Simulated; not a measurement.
# CH5AlOSi: results and run times by method

CH5AlOSi has 9 atoms, and is taken here as neutral and with spin multiplicity 1. A run at the CCSD(T)/def2-TZVPP level (216 basis functions) took 79 s, on 2 threads of an Arm Neoverse V1. Every run below took under five minutes.

Neighbour distances include: Al–Si 2.44 Å, Al–O 1.97 Å, Al–C 1.94 Å, C–O 1.25 Å. Single points, computed with an electronic-structure code. Hardware for each run: 2 threads of an Arm Neoverse V1.

| Method | Basis | Energy (hartree) | Correlation energy (hartree) | HOMO–LUMO gap (eV) | Dipole (D) | Wall time | Notes |
| --- | --- | --- | --- | --- | --- | --- | --- |
| LDA | def2-TZVPP (216 functions) | −645.13416 | – | 2.60 | – | 1.6 s |  |
| BLYP-D4 | def2-TZVPP (216 functions) | −648.26542 | – | 2.82 | – | 2.5 s |  |
| B97M-V | def2-TZVPP (216 functions) | −648.12989 | – | 3.47 | – | 13 s |  |
| r²SCAN-D4 | def2-TZVPP (216 functions) | −648.16561 | – | 3.24 | 1.77 | 6.0 s | also forces |
| HSE06-D4 | def2-TZVPP (216 functions) | −647.89782 | – | 4.47 | – | 3.7 s |  |
| PBE0-D4 | def2-TZVPP (216 functions) | −647.91677 | – | 5.27 | – | 3.6 s |  |
| r²SCANh-D4 | def2-TZVPP (216 functions) | −648.15454 | – | 4.18 | – | 6.0 s |  |
| B2PLYP | def2-TZVPP (216 functions) | −647.95721 | – | – | – | 7.0 s | 12 frozen orbitals |
| MP2 | def2-QZVPP (404 functions) | −647.17666 | −0.63180 | – | – | 26 s | 12 frozen orbitals |
| RPA@PBE | def2-TZVPP (216 functions) | −647.49600 | −1.03034 | – | – | 6.0 s | 12 frozen orbitals |
| CCSD(T) | def2-TZVPP (216 functions) | −647.18165 | −0.65825 | – | – | 79 s | 12 frozen orbitals |

With matching settings and hardware, B2PLYP/def2-TZVPP took about 4.5 times as long as LDA/def2-TZVPP, RPA@PBE/def2-TZVPP about 3.9 times and CCSD(T)/def2-TZVPP about 51 times. No ratio to LDA/def2-TZVPP is drawn for r²SCAN-D4/def2-TZVPP or MP2/def2-QZVPP, since the runs differ in settings.

The CCSD(T)/def2-TZVPP run was launched with `dft run in.yaml --threads 2 --pin off --events-out ev --progress --plain --max-ram 4352MiB`.

Each time is the wall time of a single run on a shared host, where other jobs can slow it. The times of the program are those of a development build of December 2026. Unless noted, its times include a search for a lower state from other starts. Results belong to these settings; their convergence is not shown here.
